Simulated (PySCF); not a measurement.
# How long does M06-2X take for C5H11PSi?

C5H11PSi (SMILES CP1C=C([SiH3])CC1) has 18 atoms, and is taken here as neutral and with spin multiplicity 1. A run at the M06-2X/ma-def2-SVP level (189 basis functions) needed 44 s in PySCF, on 1 thread of an Intel Xeon at 2.7 GHz. Every run below took under a minute.

Neighbour distances include: C–P 1.82 to 1.87 Å, Si–C 1.88 Å, C–C 1.33 to 1.53 Å, Si–H 1.46 to 1.47 Å. Single points, run with PySCF 2.14.0 (with in-house routines). Settings: density fitting. Each one ran with 1 thread of an Intel Xeon at 2.7 GHz.

| Method | Basis | Energy (hartree) | HOMO–LUMO gap (eV) | Dipole (D) | Wall time | Notes |
| --- | --- | --- | --- | --- | --- | --- |
| M06-2X | ma-def2-SVP (189 functions) | −827.50350 | 7.74 | 1.87 | 44 s | continuum solvent, tetrahydrofuran |
| TPSSh-D3(BJ) | def2-SV(P) (128 functions) | −827.70134 | 5.02 | 1.24 | 25 s |  |

No ratio is drawn from the two times, since the runs differ in settings.

Times are wall-clock times, each measured once on a shared host, where other jobs can slow it. Results belong to these settings; their convergence is not shown here.
